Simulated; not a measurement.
# How long does HSE06 take for Ba3MgTa2O9?

The system is a crystal of composition Ba3MgTa2O9. A run at the HSE06 level (15 atoms, 6×6×2 k mesh) took 5.9 min, on one NVIDIA H100 GPU and 2 threads of an AMD EPYC 7R13 (Zen 3). Every run below took under ten minutes.

Cell: 15 atoms, space group P-3m1, edges of 5.781, 5.781 and 7.103 Å, angles of 90°, 90° and 120°, 13.70 Å³ per atom. Single points with forces, stress and bands on a path, run with an electronic-structure code. Settings: no spin polarisation. Each run used one NVIDIA H100 GPU and 2 threads of an AMD EPYC 7R13 (Zen 3).
- PBE (plane waves to 420 eV with PAW; 6×6×4 mesh): 89 s; gap 3.45 eV, pressure 3.6 GPa, largest force 0.285 eV/Å
- r²SCAN (plane waves to 500 eV with PAW; 6×6×4 mesh; also fields on a grid): 50 s; gap 3.89 eV, pressure 0.0 GPa, largest force 0.002 eV/Å
- HSE06 (plane waves to 420 eV with PAW; 6×6×2 mesh; also fields on a grid): 5.9 min; gap 4.89 eV, pressure −1.0 GPa, largest force 0.219 eV/Å
- PBE0 (plane waves to 420 eV with PAW; 6×6×2 mesh): 5.3 min; gap 5.64 eV, pressure −1.0 GPa, largest force 0.215 eV/Å

No ratio to PBE is drawn for r²SCAN, HSE06 or PBE0, since the runs differ in settings. A busy host probably lengthened the run of r²SCAN.

Starting cell: 15 atoms, space group P-3m1, edges of 5.823, 5.823 and 7.155 Å, angles of 90°, 90° and 120°, 14.01 Å³ per atom. Relaxation of cell and atoms, run with an electronic-structure code. Settings: plane waves to 500 eV with PAW; a 6×6×4 k mesh; no spin polarisation. r²SCAN took 90 s on one NVIDIA H100 GPU and 2 threads of an AMD EPYC 7R13 (Zen 3). Result: relaxed volume 13.70 Å³/atom, gap 3.89 eV.

A busy host probably lengthened the run of r²SCAN.

Times are wall-clock times, each measured once on a host shared with other jobs, which makes it rough. Other jobs may have used the GPU too. The times of the program are those of a development build of December 2026. Gaps are read on the k mesh, which can miss the band edges. Results belong to these settings; their convergence is not shown here.
